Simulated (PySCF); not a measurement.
# What HCTH407 and B3LYP cost for C4H11N2P

C4H11N2P (SMILES CN1CCN(C)P1) has 18 atoms, and is taken here as neutral and with spin multiplicity 1. An NMR calculation at the B3LYP/pcSseg-1 level (181 basis functions) finished in 20 s in PySCF, on 1 thread of an Arm Neoverse V2.

Neighbour distances include: P–N 1.71 to 1.72 Å, C–N 1.44 to 1.46 Å, C–C 1.52 Å, P–H 1.45 Å. NMR calculations, computed with PySCF 2.14.0 (with in-house routines). Settings: density fitting. Each one ran with 1 thread of an Arm Neoverse V2.

| Method | Basis | Mean C shielding (ppm) | Mean H shielding (ppm) | HOMO–LUMO gap (eV) | Wall time | Notes |
| --- | --- | --- | --- | --- | --- | --- |
| HCTH407 | def2-SVPD (232 functions) | 142.4 | 28.59 | 4.13 | 42 s | continuum solvent, chloroform; also field gradients and a triplet excitation |
| B3LYP | pcSseg-1 (181 functions) | 129.8 | 28.81 | 5.84 | 20 s | also field gradients |
| PBE0 | 6-31G (89 functions) | 153.0 | 29.90 | 6.29 | 8.8 s |  |

No ratio to HCTH407/def2-SVPD is drawn for B3LYP/pcSseg-1 or PBE0/6-31G, since the runs differ in settings.

Each time is the wall time of a single run on a host shared with other jobs, which makes it rough. Results belong to these settings; their convergence is not shown here.
